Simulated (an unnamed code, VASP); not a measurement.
# The cost of calculations on Al32NO47

The system is a supercell of composition Al32NO47 with a charge of −1 per cell. A run at the HSE06 level (80 atoms, 1×1×1 k mesh) needed 12 min in VASP, with 4 MPI ranks on an Intel Xeon Platinum 8375C (Ice Lake).

Cell: 80 atoms, edges of 10.361 Å, angles of 55.3°, 8.76 Å³ per atom. Single points with forces and stress, run with VASP 6.6.1. Settings: a 1×1×1 k mesh; no spin polarisation.
- PBE (plane waves to 520 eV with PAW (Al, N, O); also fields on a grid): 14 min with 1 MPI rank on an Intel Xeon Platinum 8259CL (Cascade Lake); largest force 0.017 eV/Å
- r²SCAN (plane waves to 580 eV with PAW (Al, N, O)): 3.4 min on one NVIDIA H100 GPU and 1 MPI rank on an AMD EPYC 7R13 (Zen 3); largest force 0.052 eV/Å
- HSE06 (plane waves to 520 eV with PAW (Al, N, O); PRECFOCK = Fast): 12 min with 4 MPI ranks on an Intel Xeon Platinum 8375C (Ice Lake); largest force 0.067 eV/Å

No ratio to PBE is drawn for r²SCAN or HSE06, since the runs differ in hardware and settings. The times of r²SCAN and HSE06 include a first step with PBE, which took 45 s and 98 s. A busy host probably lengthened the run of r²SCAN.

The cell is the same as above. Single points with forces, run with the unnamed code. Settings: a 1×1×1 k mesh; no spin polarisation. Each run used 8 threads of an Arm Neoverse V2.
- PBE (plane waves to 420 eV with PAW (an earlier set); started from an earlier run): gap 4.36 eV, largest force 0.015 eV/Å
- r²SCAN (plane waves to 500 eV with PAW (an earlier set)): gap 5.11 eV, largest force 0.048 eV/Å
- HSE06 (plane waves to 420 eV with PAW (an earlier set); started from an earlier run; also populations and analysis of states): gap 6.02 eV, largest force 0.072 eV/Å

No ratio to PBE is drawn for r²SCAN or HSE06, since the runs differ in settings. From PBE to HSE06 the gap goes from 4.36 to 6.02 eV.

Each step of the HSE06 (VASP) run was launched with `mpirun -np 4 vasp_gam > vasp.out`.

Times are wall-clock times, each measured once on a shared host, where other jobs can slow it. Other jobs may have used the GPU too. The unnamed code was a development build of December 2026. Gaps lie between the cell's highest filled and lowest empty level on the k mesh. The 1×1×1 mesh is coarse, and a denser one would cost more. Results belong to these settings; their convergence is not shown here.
